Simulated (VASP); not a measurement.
# Timings for Ru4Al3: PBE and r²SCAN

The system is a crystal of composition Ru4Al3. A run at the r²SCAN level (7 atoms, 12×12×4 k mesh) needed 13 min in VASP, with 1 MPI rank on an Intel Xeon (Emerald Rapids).

Cell: 7 atoms, space group P-3m1, edges of 2.830, 2.830 and 14.160 Å, angles of 90°, 90° and 120°, 14.04 Å³ per atom. Single points with forces and stress, run with VASP 6.6.1. Settings: a 12×12×4 k mesh; no spin polarisation.
- PBE (plane waves to 500 eV with PAW (Al, Ru_pv); also fields on a grid): 3.3 min with 1 MPI rank on an Intel Xeon; no gap, pressure 0.0 GPa, largest force 0.007 eV/Å
- r²SCAN (plane waves to 550 eV with PAW (Al, Ru_pv)): 13 min with 1 MPI rank on an Intel Xeon (Emerald Rapids); no gap, pressure −4.3 GPa, largest force 0.048 eV/Å

No cost ratio is given, since the runs differ in hardware and settings. The time of r²SCAN includes a first step with PBE, which took 3.6 min.

Each step of the r²SCAN run was launched with `mpirun -np 1 vasp_std > vasp.out`.

Times are wall-clock times, each measured once on a host shared with other jobs, which makes it rough. The results hold for the settings shown, and need not be converged.
